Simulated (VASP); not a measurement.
# How long does r²SCAN take for ThCo2Si2?

The system is a crystal of composition ThCo2Si2. A run at the r²SCAN level (5 atoms, 7×7×7 k mesh) finished in 11 min in VASP, with 1 MPI rank on an AMD EPYC (Zen 5).

Cell: 5 atoms, space group I4/mmm, edges of 4.062, 4.062 and 5.612 Å, angles of 68.8°, 68.8° and 90°, 15.91 Å³ per atom. Single point with forces and stress, computed with VASP 6.6.1. Settings: plane waves to 800 eV with PAW (Co, Si, Th); a 7×7×7 k mesh; no spin polarisation. r²SCAN took 11 min with 1 MPI rank on an AMD EPYC (Zen 5). Result: no gap, pressure −5.8 GPa, largest force 1.080 eV/Å.

The forces show that the atoms are well away from equilibrium. The time of r²SCAN includes a first step with PBE, which took 2.8 min.

Another cell: 5 atoms, space group I4/mmm, edges of 3.989, 3.989 and 6.083 Å, angles of 70.9°, 70.9° and 90°, 17.15 Å³ per atom. Single point with forces and stress, computed with VASP 6.6.1. Settings: plane waves to 600 eV with PAW (Co, Si, Th); a 9×9×9 k mesh; no spin polarisation. PBE took 4.6 min with 1 MPI rank on an AMD EPYC (Zen 5). Result: no gap, pressure −12.0 GPa, largest force 1.194 eV/Å.

The forces show that the atoms are well away from equilibrium.

Each step of the r²SCAN run was launched with `mpirun -np 1 vasp_std > vasp.out`.

Times are wall-clock times, each measured once on a host shared with other jobs, which makes it rough. Results belong to these settings; their convergence is not shown here.
